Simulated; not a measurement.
# What B97 and CCSD cost for C2H6Cl2GaN

C2H6Cl2GaN (SMILES C[N](C)[Ga]([Cl])[Cl]) has 12 atoms, and is taken here as neutral and with spin multiplicity 3, which need not be its ground state. A run at the CCSD/cc-pVTZ-DK level (285 basis functions) took 4.9 min, on one NVIDIA H100 GPU and 2 threads of an AMD EPYC 7R13 (Zen 3).

Neighbour distances: Ga–Cl 2.26 to 2.35 Å, Ga–N 1.83 Å, C–N 1.25 to 1.45 Å, C–H 0.97 to 1.34 Å. The geometry need not be a minimum. Single points, computed with an electronic-structure code. Settings: cc-pVTZ-DK (285 functions); unrestricted.

| Method | Energy (hartree) | Correlation energy (hartree) | Wall time | Hardware | Notes |
| --- | --- | --- | --- | --- | --- |
| MP2 | −2998.82756 | −1.05810 | 17 s | 4 threads, AMD EPYC 9R45 (Zen 5) | 22 frozen orbitals |
| CCSD | −2998.89587 | −1.12641 | 4.9 min | 1 × NVIDIA H100 + 2 threads, AMD EPYC 7R13 (Zen 3) | 22 frozen orbitals |

No ratio is drawn from the two times, since the runs differ in hardware. MP2 gives 94 % of the correlation energy of CCSD.

Another geometry was used too. Neighbour distances: Ga–Cl 2.13 Å, Ga–N 1.80 Å, C–N 1.44 Å, C–H 1.09 to 1.10 Å. Single point, run with an electronic-structure code. Settings: ANO-RCC-VTZP (285 functions); restricted open-shell. B97 took 38 s on 4 threads of an AMD EPYC 9R45 (Zen 5). Result: energy −3001.55592 hartree.

The CCSD/cc-pVTZ-DK run was launched with `dft run in.yaml --threads 2 --pin off --events-out ev --progress --plain --max-ram 32768MiB --backend cuda --devices 0, --max-vram 18GiB`.

Each time is the wall time of a single run on a shared host, where other jobs can slow it. Other jobs may have used the GPU too. The program was a development build of December 2026, and later builds may differ in speed. Unless noted, its times include a search for a lower state from other starts. Results belong to these settings; their convergence is not shown here.
